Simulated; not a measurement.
C2H8Si2 at 2 levels of theory: results, times and hardware

C2H8Si2 (SMILES CC([SiH2])[SiH2+]) has 12 atoms, and is taken here with a charge of +1 and with spin multiplicity 2. A run at the r²SCAN-D4/def2-SVP level (104 basis functions) needed 3.6 s, on 2 threads of an Arm Neoverse V1. Every run below took under ten seconds.

Neighbour distances: Si–C 1.91 Å, C–C 1.53 Å, Si–H 1.45 Å, C–H 1.09 Å. Single points, computed with an electronic-structure code. Settings: unrestricted. Each run used 2 threads of an Arm Neoverse V1.

Method     Basis                     Energy (hartree)  Wall time  Notes
r²SCAN-D4  def2-SVP (104 functions)  −659.31937        3.6 s      no search from other starts
HF         STO-3G (36 functions)     −650.42347        0.26 s

No ratio is drawn from the two times, since the runs differ in settings.

The r²SCAN-D4/def2-SVP run was launched with:
    dft run input.yaml --threads 2 --pin off --max-ram 4350MiB --events-out events.jsonl --progress --plain --runs-dir runs

Times are wall-clock times, each measured once on a host shared with other jobs, which makes it rough. The times of the program are those of a development build of December 2026. Unless noted, its times include a search for a lower state from other starts. Results belong to these settings; their convergence is not shown here.
